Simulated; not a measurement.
# MoH2O4: results and run times by method

MoH2O4 has 7 atoms, and is taken here as neutral and with spin multiplicity 1. A run at the CCSD(T)/def2-TZVP level (176 basis functions) needed 3.0 min, on 2 threads of an Arm Neoverse V1, building on an earlier run. Every run below took under five minutes.

Neighbour distances: Mo–O 1.69 to 1.91 Å, O–O 1.43 Å, Mo–H 1.72 Å, O–H 0.98 Å. Single points, computed with an electronic-structure code. Settings: def2-TZVP (176 functions); no search from other starts; core potential; started from an earlier run. Hardware for each run: 2 threads of an Arm Neoverse V1.

| Method | Energy (hartree) | Correlation energy (hartree) | HOMO–LUMO gap (eV) | Dipole (D) | Wall time | Notes |
| --- | --- | --- | --- | --- | --- | --- |
| LDA | −368.23436 | – | 3.39 | – | 1.4 s |  |
| PBE-D4 | −370.21935 | – | 3.42 | 3.41 | 3.2 s | also forces |
| r²SCAN-D4 | −370.36674 | – | 3.76 | – | 5.5 s |  |
| CAM-B3LYP-D4 | −370.30406 | – | 8.26 | – | 4.3 s |  |
| PBE0-D4 | −370.11643 | – | 5.72 | – | 4.6 s |  |
| CCSD(T) | −369.68239 | −1.50865 | – | – | 3.0 min | 4 frozen orbitals |

No ratio to PBE-D4 is drawn for the higher levels, since the runs differ in settings.

The CCSD(T) run was launched with `dft run in.yaml --threads 2 --pin off --events-out ev --progress --plain --max-ram 4352MiB`.

Times are wall-clock times, each measured once on a shared host, where other jobs can slow it. The times of the program are those of a development build of December 2026. Results belong to these settings; their convergence is not shown here.
